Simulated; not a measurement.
# Timings for YOF: PBE, HSE06 and more

The system is a crystal of composition YOF. A run at the HSE06 level (6 atoms, 4×4×4 k mesh) finished in 51 s, on one NVIDIA H100 GPU and 2 threads of an AMD EPYC 7R13 (Zen 3). Every run below took under five minutes.

Cell: 6 atoms, space group R-3m, edges of 6.671 Å, angles of 33.1°, 13.11 Å³ per atom. Single points with forces and stress, run with an electronic-structure code. Settings: no spin polarisation.

| Method | Basis | k mesh | Gap (eV) | Pressure (GPa) | Largest force (eV/Å) | Wall time | Hardware | Notes |
| --- | --- | --- | --- | --- | --- | --- | --- | --- |
| PBE | PAW, 420 eV | 8×8×8 | 5.12 | 3.0 | 0.115 | 5.0 s | 2 threads, AMD EPYC 7R13 (Zen 3) | also bands on a path |
| r²SCAN | PAW, 500 eV | 6×6×6 | 5.49 | 0.0 | 0.001 | 3.3 s | 4 threads, Arm Neoverse V1 |  |
| HSE06 | PAW, 420 eV | 4×4×4 | 7.08 | −0.4 | 0.153 | 51 s | 1 × NVIDIA H100 + 2 threads, AMD EPYC 7R13 (Zen 3) | also bands on a path |
| PBE0 | PAW, 420 eV | 4×4×4 | 7.84 | −0.5 | 0.134 | 71 s | 1 × NVIDIA H100 + 2 threads, AMD EPYC 7R13 (Zen 3) | also bands on a path |

No ratio to PBE is drawn for r²SCAN, HSE06 or PBE0, since the runs differ in hardware and settings.

Starting cell: 6 atoms, space group R-3m, edges of 6.739 Å, angles of 32.9°, 13.41 Å³ per atom. Relaxations of cell and atoms, run with an electronic-structure code. Settings: an 8×8×8 k mesh; no spin polarisation. Hardware for each run: 2 threads of an AMD EPYC 7R13 (Zen 3).

| Method | Basis | Relaxed volume (Å³/atom) | Gap (eV) | Wall time | Notes |
| --- | --- | --- | --- | --- | --- |
| PBEsol | PAW, 420 eV | 12.90 | 5.05 | 23 s |  |
| r²SCAN | PAW, 500 eV | 13.11 | 5.59 | 47 s | also fields on a grid |

No ratio is drawn from the two times, since the runs differ in settings.

The r²SCAN (relaxation) run was launched with `dft run input.yaml --threads 2 --pin off --max-ram 29491MiB --backend cpu --events-out ev --progress --plain --runs-dir out`.

Times are wall-clock times, each measured once on a host shared with other jobs, which makes it rough. Other jobs may have used the GPU too. The times of the program are those of a development build of December 2026. Gaps are read on the k mesh, which can miss the band edges. Results belong to these settings; their convergence is not shown here.
